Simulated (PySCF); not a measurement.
# What BP86 and B3LYP cost for C6H8FNO

C6H8FNO (SMILES CC(=O)C(F)C(C)C#N) has 17 atoms, and is taken here as neutral and with spin multiplicity 1. A run at the B3LYP/def2-SVP level (166 basis functions) took 19 s in PySCF, on 1 thread of an Intel Xeon Platinum 8259CL (Cascade Lake). Every run below took under a minute.

Neighbour distances include: C–F 1.38 Å, C–O 1.20 Å, C–N 1.14 Å, C–C 1.45 to 1.54 Å. Single points, run with PySCF 2.14.0 (with in-house routines). Settings: density fitting. Hardware for each run: 1 thread of an Intel Xeon Platinum 8259CL (Cascade Lake).

| Method | Basis | Energy (hartree) | HOMO–LUMO gap (eV) | Dipole (D) | Wall time | Notes |
| --- | --- | --- | --- | --- | --- | --- |
| BP86 | 6-31+G* (178 functions) | −463.24430 | 3.88 | 4.86 | 47 s |  |
| B3LYP | def2-SVP (166 functions) | −462.91392 | 6.25 | 5.83 | 19 s | continuum solvent, dichloromethane |

No ratio is drawn from the two times, since the runs differ in settings.

Times are wall-clock times, each measured once on a host shared with other jobs, which makes it rough. Results belong to these settings; their convergence is not shown here.
